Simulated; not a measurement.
# How long does r²SCAN take for GeNH2SF?

GeNH2SF (SMILES [NH]=[Ge]([F])[SH]) has 6 atoms, and is taken here as neutral and with spin multiplicity 1. A run at the r²SCAN-D4/def2-SVP level (88 basis functions) needed 1.7 s, on 2 threads of an Arm Neoverse V1.

Neighbour distances include: Ge–S 2.18 Å, Ge–F 1.82 Å, Ge–N 1.69 Å, S–H 1.33 Å. Single points, run with an electronic-structure code. Each one ran with 2 threads of an Arm Neoverse V1.

| Method | Basis | Energy (hartree) | Wall time | Notes |
| --- | --- | --- | --- | --- |
| r²SCAN-D4 | def2-SVP (88 functions) | −2630.39443 | 1.7 s | no search from other starts |
| HF | STO-3G (39 functions) | −2597.81141 | 0.20 s |  |

No cost ratio is given, since the runs differ in settings.

The r²SCAN-D4/def2-SVP run was launched with `dft run input.yaml --threads 2 --pin off --max-ram 4350MiB --events-out events.jsonl --progress --plain --runs-dir runs`.

Each time is the wall time of a single run on a shared host, where other jobs can slow it. The program was a development build of December 2026, and later builds may differ in speed. Unless noted, its times include a search for a lower state from other starts. The results hold for the settings shown, and need not be converged.
